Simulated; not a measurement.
# How long does CCSD(T) take for C4H4N2SSi?

C4H4N2SSi (SMILES N#Cc1ncsc1[SiH3]) has 12 atoms, and is taken here as neutral and with spin multiplicity 1. A run at the CCSD(T)/def2-SVP level (140 basis functions) needed 37 s, on 2 threads of an Intel Xeon Platinum 8488C (Sapphire Rapids).

Neighbour distances include: C–S 1.72 to 1.74 Å, Si–C 1.88 Å, C–N 1.17 to 1.37 Å, C–C 1.40 to 1.43 Å. Single points, run with an electronic-structure code. Each one ran with 2 threads of an Intel Xeon Platinum 8488C (Sapphire Rapids).

| Method | Basis | Energy (hartree) | Correlation energy (hartree) | Wall time | Notes |
| --- | --- | --- | --- | --- | --- |
| MP2 | def2-TZVPP (326 functions) | −950.55141 | −1.29999 | 22 s | 16 frozen orbitals |
| CCSD(T) | def2-SVP (140 functions) | −949.85674 | −1.14823 | 37 s | 16 frozen orbitals |

No cost ratio is given, since the runs differ in settings.

Another geometry was used too. Neighbour distances include: C–S 1.72 to 1.74 Å, Si–C 1.88 Å, C–N 1.15 to 1.36 Å, C–C 1.38 to 1.41 Å. Single point, run with an electronic-structure code. Settings: def2-SVP (140 functions); no search from other starts. r²SCAN-D4 took 2.3 s on 2 threads of an Intel Xeon Platinum 8488C (Sapphire Rapids). Result: energy −951.37623 hartree, HOMO–LUMO gap 4.33 eV.

The CCSD(T)/def2-SVP run was launched with `dft run input.yaml --threads 2 --pin off --max-ram 5220MiB --events-out events.jsonl --progress --plain --runs-dir runs`.

Each time is the wall time of a single run on a shared host, where other jobs can slow it. The times of the program are those of a development build of December 2026. Unless noted, its times include a search for a lower state from other starts. Results belong to these settings; their convergence is not shown here.
